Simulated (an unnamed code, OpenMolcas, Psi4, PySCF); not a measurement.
# The cost of calculations on C3H3

C3H3 (SMILES [CH]1C=C1) has 6 atoms, and is taken here as neutral and with spin multiplicity 2. A run at the CCSD(T)/def2-TZVPP level (135 basis functions) took 15 s in the unnamed code, on 4 threads of an Arm Neoverse V1.

Neighbour distances: C–C 1.31 to 1.45 Å, C–H 1.08 to 1.09 Å. Single points, run with the unnamed code. Settings: unrestricted.

| Method | Basis | Energy (hartree) | Correlation energy (hartree) | Wall time | Hardware | Notes |
| --- | --- | --- | --- | --- | --- | --- |
| PBE | def2-SVPD (84 functions) | −115.71989 | – | 5.1 s | 1 thread, Arm Neoverse V2 |  |
| revPBE | def2-SVPD (84 functions) | −115.84869 | – | 4.5 s | 1 thread, Arm Neoverse V2 |  |
| r²SCAN | def2-SVPD (84 functions) | −115.80015 | – | 10 s | 1 thread, Arm Neoverse V2 |  |
| HF | def2-SVPD (84 functions) | −115.11373 | – | 2.3 s | 1 thread, Arm Neoverse V2 |  |
| B3LYP | def2-SVPD (84 functions) | −115.87576 | – | 5.4 s | 1 thread, Arm Neoverse V2 |  |
| HSE06 | def2-SVPD (84 functions) | −115.72525 | – | 6.3 s | 1 thread, Arm Neoverse V2 |  |
| ωB97M-V | def2-SVPD (84 functions) | −115.81466 | – | 39 s | 1 thread, Arm Neoverse V2 |  |
| B2PLYP | def2-SVPD (84 functions) | −115.74347 | – | 6.6 s | 1 thread, Arm Neoverse V2 | 3 frozen orbitals |
| MP2 | def2-SVPD (84 functions) | −115.49638 | −0.38265 | 2.1 s | 1 thread, Arm Neoverse V2 | 3 frozen orbitals |
| RPA@PBE | def2-SVPD (84 functions) | −115.72039 | −0.62753 | 8.7 s | 1 thread, Arm Neoverse V2 | 3 frozen orbitals |
| CCSD(T) | def2-SVPD (84 functions) | −115.54042 | −0.42669 | 27 s | 1 thread, Arm Neoverse V2 | 3 frozen orbitals |
| CCSD(T) | def2-TZVPP (135 functions) | −115.73056 | −0.49204 | 15 s | 4 threads, Arm Neoverse V1 | 3 frozen orbitals |
| CCSDT | STO-3G (18 functions) | −113.96188 | −0.20185 | 1.0 s | 1 thread, Arm Neoverse V1 | 3 frozen orbitals |
| CCSDT(Q) | STO-3G (18 functions) | −113.96265 | −0.20262 | 1.5 s | 1 thread, Arm Neoverse V1 | 3 frozen orbitals |
| CCSDTQ | STO-3G (18 functions) | −113.96278 | −0.20276 | 49 s | 1 thread, Arm Neoverse V1 | 3 frozen orbitals |

No ratio to PBE/def2-SVPD is drawn for the higher levels, because of different hardware or settings or searches for a lower state. MP2/def2-SVPD gives 90 % of the correlation energy of CCSD(T)/def2-SVPD. The T1 diagnostic reaches 0.047, so coupled cluster is less dependable here than usual.

The geometry is the same as above. Single points, computed with Psi4 1.11. Settings: def2-SVPD (84 functions); unrestricted.

| Method | Energy (hartree) | Correlation energy (hartree) | Dipole (D) | Notes |
| --- | --- | --- | --- | --- |
| PBE | −115.71989 | – | 1.49 | also forces |
| r²SCAN | −115.80016 | – | 1.43 | also forces |
| HF | −115.11373 | – | 1.33 |  |
| B3LYP | −115.87576 | – | 1.48 |  |
| DSD-PBEP86 | −115.61508 | – | – | 3 frozen orbitals; density fitting for correlation |
| MP2 | −115.49638 | −0.38265 | – | 3 frozen orbitals |
| MP3 | −115.51904 | −0.40532 | – | 3 frozen orbitals |
| CCSD(T) | −115.54042 | −0.42669 | – | 3 frozen orbitals |

MP2 gives 90 % of the correlation energy of CCSD(T).

Another geometry was used too. Neighbour distances: C–C 1.32 to 1.46 Å, C–H 1.09 to 1.10 Å. Single points, run with PySCF 2.14.0 (with in-house routines). Settings: def2-TZVP (111 functions); unrestricted; density fitting. Hardware for each run: 1 thread of an Arm Neoverse N1.

| Method | Energy (hartree) | Dipole (D) |
| --- | --- | --- |
| PBE-D3(BJ) | −115.84363 | 1.52 |
| r²SCAN-D3(BJ) | −115.92543 | 1.47 |
| HF | −115.23629 | 1.36 |
| B3LYP-D3(BJ) | −116.00409 | 1.52 |

Neighbour distances: C–C 1.31 to 1.45 Å, C–H 1.08 to 1.09 Å. Single points, computed with OpenMolcas 26.06. Settings: def2-SVPD (84 functions). Each one ran with 1 thread of an Arm Neoverse V2.

| Method | Energy (hartree) | Dipole (D) | Notes |
| --- | --- | --- | --- |
| PBE | −115.71989 | 1.49 | unrestricted; also forces |
| r²SCAN | −115.80015 | 1.43 | unrestricted; also forces |
| HF | −115.11373 | 1.33 | unrestricted; also forces |
| B3LYP | −115.87576 | 1.48 | unrestricted; also forces |
| CCSD(T) | −115.54036 | – | 3 frozen orbitals; restricted open-shell |

The CCSD(T)/def2-TZVPP run was launched with `dft run in.yaml --threads 4 --pin off --events-out ev --progress --plain --max-ram 10444MiB`.

Times are wall-clock times, each measured once on a shared host, where other jobs can slow it. The unnamed code was a development build of December 2026, and later builds may differ in speed. Unless noted, its times include a search for a lower state from other starts. Results belong to these settings; their convergence is not shown here.
